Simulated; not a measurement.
# Timings for SF6: PBE, PBE0 and more

The system is a periodic cell of composition SF6. A run at the PBE0 level (21 atoms, 2×2×4 k mesh) finished in 81 s, on 6 threads of an Arm Neoverse V2. Every run below took under ten minutes.

Starting cell: 21 atoms, space group C2/m, edges of 8.738, 8.738 and 5.179 Å, angles of 94.9°, 94.9° and 60.6°, 16.32 Å³ per atom. Relaxations of cell and atoms, computed with an electronic-structure code. Settings: no spin polarisation.

| Method | Basis | k mesh | Relaxed volume (Å³/atom) | Gap (eV) | Wall time | Hardware |
| --- | --- | --- | --- | --- | --- | --- |
| PBE | PAW, 420 eV | 4×4×6 | 17.27 | 6.13 | 5.5 min | 4 threads, Intel Xeon Platinum 8488C (Sapphire Rapids) |
| r²SCAN | PAW, 500 eV | 4×4×4 | 13.08 | 7.48 | 5.4 min | 4 threads, Arm Neoverse V1 |

No cost ratio is given, since the runs differ in hardware and settings.

Another cell: 21 atoms, space group C2/m, edges of 8.108, 8.108 and 4.815 Å, angles of 95°, 95° and 61.2°, 13.14 Å³ per atom. Single point with forces, stress, DOS, Bader charges, populations and fields on a grid, run with an electronic-structure code. Settings: plane waves to 420 eV with PAW (an earlier set); a 2×2×4 k mesh; no spin polarisation. PBE0 took 81 s on 6 threads of an Arm Neoverse V2. Result: gap 9.99 eV, pressure −1.4 GPa, largest force 0.481 eV/Å.

The PBE0 run was launched with `dft run input.yaml --threads 6 --pin off --max-ram 14336MiB --backend cpu --events-out ev --progress --plain --runs-dir out`.

Each time is the wall time of a single run on a host shared with other jobs, which makes it rough. The times of the program are those of a development build of December 2026. Gaps are read on the k mesh, which can miss the band edges. Results belong to these settings; their convergence is not shown here.
